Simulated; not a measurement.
# C5H9NO2 at 3 levels of theory: results, times and hardware

C5H9NO2 (SMILES C=COCCC(=N)O) has 17 atoms, and is taken here as neutral and with spin multiplicity 1. A run at the CCSD(T)/def2-SVP level (157 basis functions) needed 87 s, on 2 threads of an Intel Xeon at 2.7 GHz. Every run below took under five minutes.

Neighbour distances include: C–O 1.35 to 1.42 Å, C–N 1.27 Å, C–C 1.34 to 1.52 Å, O–H 0.97 Å. Single points, computed with an electronic-structure code. Hardware for each run: 2 threads of an Intel Xeon at 2.7 GHz.

| Method | Basis | Energy (hartree) | Correlation energy (hartree) | Wall time | Notes |
| --- | --- | --- | --- | --- | --- |
| MP2 | def2-TZVPP (374 functions) | −400.37898 | −1.49700 | 30 s | 8 frozen orbitals |
| CCSD(T) | def2-SVP (157 functions) | −399.73118 | −1.31224 | 87 s | 8 frozen orbitals |

No ratio is drawn from the two times, since the runs differ in settings.

Another geometry was used too. Neighbour distances include: C–O 1.34 to 1.41 Å, C–N 1.26 Å, C–C 1.32 to 1.53 Å, O–H 0.97 Å. Single point, run with an electronic-structure code. Settings: def2-SVP (157 functions); no search from other starts. r²SCAN-D4 took 3.3 s on 2 threads of an Intel Xeon at 2.7 GHz. Result: energy −400.59282 hartree, HOMO–LUMO gap 5.91 eV.

The CCSD(T)/def2-SVP run was launched with `dft run input.yaml --threads 2 --pin off --max-ram 5220MiB --events-out events.jsonl --progress --plain --runs-dir runs`.

Times are wall-clock times, each measured once on a shared host, where other jobs can slow it. The times of the program are those of a development build of December 2026. Unless noted, its times include a search for a lower state from other starts. Results belong to these settings; their convergence is not shown here.
